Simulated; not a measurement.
CH6GeSi at 3 levels of theory: results, times and hardware

CH6GeSi has 9 atoms, and is taken here with a charge of +1 and with spin multiplicity 2. A run at the CCSD(T)/def2-SVP level (94 basis functions) finished in 9.0 s, on 2 threads of an Intel Xeon 6975P-C (Granite Rapids). Every run below took under ten seconds.

Neighbour distances include: Ge–Si 2.52 Å, Si–C 1.87 Å, Ge–H 1.57 Å, Si–H 1.48 to 1.49 Å. Single points, computed with an electronic-structure code. Settings: unrestricted. Each one ran with 2 threads of an Intel Xeon 6975P-C (Granite Rapids).

Method   Basis                       Energy (hartree)  Correlation energy (hartree)  Wall time  Notes
MP2      def2-TZVPP (205 functions)  −2405.90147       −0.50261                      5.4 s      15 frozen orbitals
CCSD(T)  def2-SVP (94 functions)     −2405.47220       −0.48707                      9.0 s      15 frozen orbitals

No ratio is drawn from the two times, since the runs differ in settings.

Another geometry was used too. Neighbour distances include: Ge–Si 2.66 Å, Si–C 1.89 Å, Ge–H 1.61 Å, Si–H 1.47 Å. Single point, computed with an electronic-structure code. Settings: def2-SVP (94 functions); unrestricted; no search from other starts. r²SCAN-D4 took 1.6 s on 2 threads of an Intel Xeon 6975P-C (Granite Rapids). Result: energy −2407.42557 hartree.

The CCSD(T)/def2-SVP run was launched with:
    dft run input.yaml --threads 2 --pin off --max-ram 4350MiB --events-out events.jsonl --progress --plain --runs-dir runs

Times are wall-clock times, each measured once on a shared host, where other jobs can slow it. The times of the program are those of a development build of December 2026. Unless noted, its times include a search for a lower state from other starts. The results hold for the settings shown, and need not be converged.
